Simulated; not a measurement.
# CH7InN2O at 2 levels of theory: results, times and hardware

CH7InN2O (SMILES C[NH+]=[NH2+].[OH+]=[In-3]) has 12 atoms, and is taken here as neutral and with spin multiplicity 1. A run at the r²SCAN-D4/def2-SVP level (117 basis functions) finished in 3.6 s, on 2 threads of an AMD EPYC 7R43 (Zen 3).

Neighbour distances include: In–O 1.98 Å, N–N 1.46 Å, C–N 1.45 Å, O–H 0.95 Å. No bond of normal length joins CH6N2 and InHO, which come within 2.14 Å. Single points, computed with an electronic-structure code. Each one ran with 2 threads of an AMD EPYC 7R43 (Zen 3).
- r²SCAN-D4 (def2-SVP, 117 functions; no search from other starts; core potential): 3.6 s; energy −416.93992 hartree, HOMO–LUMO gap 3.46 eV
- HF (STO-3G, 54 functions): 0.97 s; energy −5905.58708 hartree

No cost ratio is given, since the runs differ in settings.

The r²SCAN-D4/def2-SVP run was launched with `dft run input.yaml --threads 2 --pin off --max-ram 5220MiB --events-out events.jsonl --progress --plain --runs-dir runs`.

Times are wall-clock times, each measured once on a host shared with other jobs, which makes it rough. The program was a development build of December 2026, and later builds may differ in speed. Unless noted, its times include a search for a lower state from other starts. The results hold for the settings shown, and need not be converged.
